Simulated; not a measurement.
# What PBE and HSE06 cost for Ge6Se6

The system is a slab of composition Ge6Se6. A run at the HSE06 level (12 atoms, 5×5×1 k mesh) took 2.3 min, on 8 threads of an Arm Neoverse V2, building on an earlier run.

Cell: 12 atoms, edges of 3.830, 4.380 and 27.574 Å, angles of 90°. Single points, computed with an electronic-structure code. Settings: plane waves to 420 eV with PAW; a 5×5×1 k mesh; no spin polarisation. Each run used 8 threads of an Arm Neoverse V2.
- PBE: 7.6 s; gap 0.80 eV
- HSE06 (started from an earlier run): 2.3 min; gap 1.30 eV

No ratio is drawn from the two times, since the runs differ in settings. The gap is 0.50 eV wider with HSE06 than with PBE.

The HSE06 run was launched with `dft run input.yaml --threads 8 --pin off --max-ram 22528MiB --backend cpu --events-out ev --progress --plain --runs-dir out`.

Each time is the wall time of a single run on a shared host, where other jobs can slow it. The times of the program are those of a development build of December 2026. Gaps lie between the cell's highest filled and lowest empty level on the k mesh. Results belong to these settings; their convergence is not shown here.
